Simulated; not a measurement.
What PBE and HSE06 cost for Ti35O72

The system is a supercell of composition Ti35O72 with a charge of −4 per cell. A run at the HSE06 level (107 atoms, 1×1×1 shifted k mesh) needed 98 s, on one NVIDIA H100 GPU and 4 threads of an AMD EPYC 7R13 (Zen 3).

Cell: 107 atoms, edges of 11.311, 11.311 and 9.548 Å, angles of 90°, 11.42 Å³ per atom. Single points with forces, populations and analysis of states, run with an electronic-structure code. Settings: a 1×1×1 shifted k mesh; no spin polarisation; symmetry off. Each run used one NVIDIA H100 GPU and 4 threads of an AMD EPYC 7R13 (Zen 3).

Method  Basis        Gap (eV)  Largest force (eV/Å)  Wall time
PBE     PAW, 420 eV  2.49      0.317                 5.4 s
r²SCAN  PAW, 500 eV  2.84      0.130                 9.1 s
HSE06   PAW, 420 eV  3.96      0.465                 98 s
PBE0    PAW, 420 eV  4.72      0.472                 1.7 min

No ratio to PBE is drawn for r²SCAN, HSE06 or PBE0, because of different settings or a GPU on a shared host. The gap is 1.47 eV wider with HSE06 than with PBE. A busy host probably lengthened the runs of HSE06 and PBE0.

The HSE06 run was launched with:
    dft run in.yaml --threads 4 --pin off --max-ram 42750MiB --runs-dir r --events-out ev --progress --plain --backend cuda --devices 0, --max-vram 37GiB

Each time is the wall time of a single run on a shared host, where other jobs can slow it. Other jobs may have used the GPU too. The times of the program are those of a development build of December 2026. Gaps lie between the cell's highest filled and lowest empty level on the k mesh. Results belong to these settings; their convergence is not shown here.
